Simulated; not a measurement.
The cost of calculations on Li2F2

Li2F2 has 4 atoms, and is taken here with a charge of −1 and with spin multiplicity 2. A run at the RPA@HF/def2-SVP level (46 basis functions) needed 0.35 s, on 4 threads of an Intel Xeon 6975P-C (Granite Rapids). Every run below took under ten seconds.

Neighbour distances: Li–F 1.72 Å, Li–Li 2.24 Å. Single points, run with an electronic-structure code. Settings: def2-TZVPD (114 functions); unrestricted. Hardware for each run: 4 threads of an Arm Neoverse V2.

Method     Energy (hartree)  Wall time  Notes
PBE-D4     −214.79460        1.1 s      no search from other starts; started from an earlier run
r²SCAN-D4  −214.93260        1.8 s      no search from other starts; started from an earlier run
PBE0-D4    −214.79524        2.5 s

No ratio to PBE-D4 is drawn for r²SCAN-D4 or PBE0-D4, because of different settings or a start from an earlier run. The highest filled level lies above zero in at least one run, where the extra charge is then held only by the finite basis.

Another geometry was used too. Neighbour distances: Li–F 1.66 to 1.78 Å, Li–Li 2.28 Å. The geometry need not be a minimum. Single point, run with an electronic-structure code. Settings: def2-SVP (46 functions); unrestricted; no search from other starts. RPA@HF (2 frozen orbitals) took 0.35 s on 4 threads of an Intel Xeon 6975P-C (Granite Rapids). Result: energy −214.22475 hartree, correlation energy −0.44327 hartree.

The RPA@HF/def2-SVP run was launched with:
    dft run in.yaml --threads 4 --pin off --events-out ev --progress --plain --max-ram 3916MiB

Each time is the wall time of a single run on a host shared with other jobs, which makes it rough. The program was a development build of December 2026, and later builds may differ in speed. Unless noted, its times include a search for a lower state from other starts. The results hold for the settings shown, and need not be converged.
